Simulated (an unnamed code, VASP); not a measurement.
# The cost of calculations on Ga2SbP3

The system is a crystal of composition Ga2SbP3. A relaxation of cell and atoms at the r²SCAN+rVV10 level (6 atoms, 12×12×4 k mesh) needed 43 min in VASP, with 1 MPI rank on an Intel Xeon.

Starting cell: 6 atoms, space group P-3m1, edges of 3.720, 3.720 and 9.034 Å, angles of 90°, 90° and 120°, 18.05 Å³ per atom. Relaxation of cell and atoms, run with VASP 6.6.1. Settings: plane waves to 600 eV with PAW (Ga_d, P, Sb); a 12×12×4 k mesh; no spin polarisation. r²SCAN+rVV10 took 43 min with 1 MPI rank on an Intel Xeon. Result: relaxed volume 18.22 Å³/atom, no gap.

The time of r²SCAN+rVV10 includes a first step with PBE, which took 1.9 min.

Starting cell: 12 atoms, space group P1, edges of 7.415, 3.691 and 8.950 Å, angles of 90.3°, 90.6° and 120.1°, 17.65 Å³ per atom. Relaxation of cell and atoms, computed with the unnamed code. Settings: plane waves to 420 eV with PAW; a 6×6×2 k mesh; no spin polarisation; PBEsol. Result: relaxed volume 18.05 Å³/atom, no gap.

A busy host probably lengthened the run of PBEsol.

Each step of the r²SCAN+rVV10 run was launched with `mpirun -np 1 vasp_std > vasp.out`.

Each time is the wall time of a single run on a shared host, where other jobs can slow it. The unnamed code was a development build of December 2026. Results belong to these settings; their convergence is not shown here.
